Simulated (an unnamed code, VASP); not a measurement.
# Sc5 at 2 levels of theory: results, times and hardware

The system is a slab of composition Sc5. A run at the r²SCAN+rVV10 level (5 atoms, 15×15×1 k mesh) took 34 s in the unnamed code, on 4 threads of an Arm Neoverse V1.

Starting cell: 5 atoms, edges of 3.219, 3.219 and 24.104 Å, angles of 90°. Relaxation of the atoms, computed with VASP 6.6.1. Settings: plane waves to 520 eV with PAW (Sc_sv); an 11×11×1 k mesh; no spin polarisation; PBEsol with 1 MPI rank on an Intel Xeon. Result: no gap.

Another structure of this composition: 5 atoms, edges of 3.237, 3.237 and 30.442 Å, angles of 90°, 90° and 120°. Single point with forces and fields on a grid, run with the unnamed code. Settings: plane waves to 500 eV with PAW (an earlier set); a 15×15×1 k mesh; no spin polarisation. r²SCAN+rVV10 took 34 s on 4 threads of an Arm Neoverse V1. Result: no gap, largest force 0.078 eV/Å.

The r²SCAN+rVV10 run was launched with `dft run input.yaml --threads 4 --pin off --max-ram 10240MiB --backend cpu --events-out ev --progress --plain --runs-dir out`.

Times are wall-clock times, each measured once on a shared host, where other jobs can slow it. The unnamed code was a development build of December 2026, and later builds may differ in speed. Results belong to these settings; their convergence is not shown here.
